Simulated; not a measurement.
# C2HBrF4 at 5 levels of theory: results, times and hardware

C2HBrF4 (SMILES FC(Br)C(F)(F)F) has 8 atoms, and is taken here as neutral and with spin multiplicity 1. A geometry optimisation at the B3LYP-D4/def2-TZVPP level (248 basis functions) finished in 52 s, on 4 threads of an Arm Neoverse V2. Every run below took under five minutes.

Neighbour distances at the start: C–Br 1.95 Å, C–F 1.34 to 1.36 Å, C–C 1.54 Å, C–H 1.11 Å. Geometry optimisations, computed with an electronic-structure code.

| Method | Basis | Energy (hartree) | Dipole (D) | Wall time | Hardware |
| --- | --- | --- | --- | --- | --- |
| PBE-D4 | def2-SVP (121 functions) | −3048.82144 | 1.22 | 12 s | 4 threads, Arm Neoverse N1 |
| r²SCAN-D4 | def2-TZVPP (248 functions) | −3050.33787 | 1.34 | 48 s | 4 threads, Arm Neoverse V2 |
| HF | def2-SVP (121 functions) | −3045.78920 | 1.62 | 15 s | 4 threads, Arm Neoverse N1 |
| B3LYP-D4 | def2-TZVPP (248 functions) | −3050.58582 | 1.40 | 52 s | 4 threads, Arm Neoverse V2 |
| PBE0-D4 | def2-TZVPP (248 functions) | −3049.79489 | 1.36 | 67 s | 4 threads, Arm Neoverse N1 |

No ratio to PBE-D4/def2-SVP is drawn for r²SCAN-D4/def2-TZVPP, B3LYP-D4/def2-TZVPP or PBE0-D4/def2-TZVPP, since the runs differ in hardware or settings.

The B3LYP-D4/def2-TZVPP run was launched with `dft run input.yaml --threads 4 --pin off --max-ram 10240MiB --backend cpu --events-out ev --progress --plain --runs-dir out`.

Each time is the wall time of a single run on a shared host, where other jobs can slow it. The times of the program are those of a development build of December 2026. Unless noted, its times include a search for a lower state from other starts. The results hold for the settings shown, and need not be converged.
